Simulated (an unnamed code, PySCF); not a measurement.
What CCSD(T) cost for C3H2FN2

C3H2FN2 (SMILES Fc1c[n-]cn1) has 8 atoms, and is taken here with a charge of −1 and with spin multiplicity 1. A run at the CCSD(T)/def2-SVPD level (139 basis functions) needed 9.9 s in the unnamed code, on 2 threads of an AMD EPYC 9R45 (Zen 5).

Neighbour distances: C–F 1.38 Å, C–N 1.33 to 1.36 Å, C–C 1.37 Å, C–H 1.08 Å. NMR calculations with field gradients, run with PySCF 2.14.0 (with in-house routines). Settings: density fitting.

Method  Basis                     Mean C shielding (ppm)  Mean H shielding (ppm)  HOMO–LUMO gap (eV)
KT3     cc-pVDZ (94 functions)    77.1                    26.04                   5.78
PBE0    IGLO-III (230 functions)  46.6                    25.41                   6.63

Another geometry was used too. Neighbour distances: C–F 1.37 Å, C–N 1.34 to 1.38 Å, C–C 1.39 Å, C–H 1.09 Å. Single points, computed with the unnamed code. Hardware for each run: 2 threads of an AMD EPYC 9R45 (Zen 5).

Method   Basis                        Energy (hartree)  Correlation energy (hartree)  Wall time  Notes
MP2      def2-TZVPPD (259 functions)  −324.36472        −1.13940                      2.7 s      6 frozen orbitals
CCSD(T)  def2-SVPD (139 functions)    −323.86359        −1.00159                      9.9 s      6 frozen orbitals

No cost ratio is given, since the runs differ in settings.

Neighbour distances: C–F 1.38 Å, C–N 1.33 to 1.36 Å, C–C 1.37 Å, C–H 1.08 Å. Single point, computed with the unnamed code. Settings: def2-SVPD (139 functions); no search from other starts. r²SCAN-D4 took 0.78 s on 2 threads of an AMD EPYC 9R45 (Zen 5). Result: energy −324.50394 hartree, HOMO–LUMO gap 5.28 eV.

The highest filled level lies above zero in at least one run, where the extra charge is then held only by the finite basis.

The CCSD(T)/def2-SVPD run was launched with:
    dft run input.yaml --threads 2 --pin off --max-ram 5220MiB --events-out events.jsonl --progress --plain --runs-dir runs

Each time is the wall time of a single run on a host shared with other jobs, which makes it rough. The unnamed code was a development build of December 2026, and later builds may differ in speed. Unless noted, its times include a search for a lower state from other starts. The results hold for the settings shown, and need not be converged.
